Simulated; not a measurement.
# How long does PBE-QIDH take for Au13H12?

Au13H12 has 25 atoms, and is taken here as neutral and with spin multiplicity 2. A run at the PBE-QIDH/def2-TZVP level (592 basis functions) needed 21 s, on one NVIDIA H100 GPU and 2 threads of an AMD EPYC 7R13 (Zen 3), building on an earlier run. Every run below took under a minute.

Neighbour distances: Au–Au 2.66 to 3.31 Å, Au–H 1.59 to 1.97 Å. Single points, run with an electronic-structure code. Settings: def2-TZVP (592 functions); unrestricted; no search from other starts; density fitting; core potential. Hardware for each run: one NVIDIA H100 GPU and 2 threads of an AMD EPYC 7R13 (Zen 3).

| Method | Energy (hartree) | Wall time | Notes |
| --- | --- | --- | --- |
| PBE-D4 | −1772.79255 | 15 s | started from an earlier run |
| PBE0-D4 | −1772.14506 | 22 s |  |
| PBE-QIDH | −1769.66207 | 21 s | no frozen orbitals; started from an earlier run |

No ratio to PBE-D4 is drawn for PBE0-D4 or PBE-QIDH, because of different settings or a start from an earlier run.

The PBE-QIDH run was launched with `dft run in.yaml --threads 2 --pin off --events-out ev --progress --plain --max-ram 32768MiB --backend cuda --devices 0, --max-vram 18GiB`.

Each time is the wall time of a single run on a shared host, where other jobs can slow it. Other jobs may have used the GPU too. The times of the program are those of a development build of December 2026. The results hold for the settings shown, and need not be converged.
